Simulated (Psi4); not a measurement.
# CH5BSi: results and run times by method

CH5BSi (SMILES B[Si]C) has 8 atoms, and is taken here as neutral and with spin multiplicity 1. A run at the B2PLYP/def2-SVPD level (104 basis functions) finished in 34 s in Psi4, on 1 thread of an Intel Xeon Platinum 8259CL (Cascade Lake).

Neighbour distances: Si–C 1.92 Å, B–Si 1.89 Å, C–H 1.09 Å, B–H 1.17 to 1.18 Å. Single points, run with Psi4 1.11. Settings: def2-SVPD (104 functions).

| Method | Energy (hartree) | HOMO–LUMO gap (eV) | Dipole (D) | Wall time | Hardware | Notes |
| --- | --- | --- | --- | --- | --- | --- |
| ωB97M-V | −355.09779 | 5.02 | 3.47 | 2.6 min | 1 thread, Intel Xeon 6975P-C (Granite Rapids) |  |
| ωB97X-V | −355.09840 | 5.31 | 3.47 | 2.2 min | 1 thread, Intel Xeon 6975P-C (Granite Rapids) |  |
| B2PLYP | −354.96077 | – | – | 34 s | 1 thread, Intel Xeon Platinum 8259CL (Cascade Lake) | 7 frozen orbitals; density fitting for correlation |

No ratio to ωB97M-V is drawn for B2PLYP, since the runs differ in hardware and settings.

The B2PLYP run was launched with `python job.py`.

Each time is the wall time of a single run on a host shared with other jobs, which makes it rough. The results hold for the settings shown, and need not be converged.
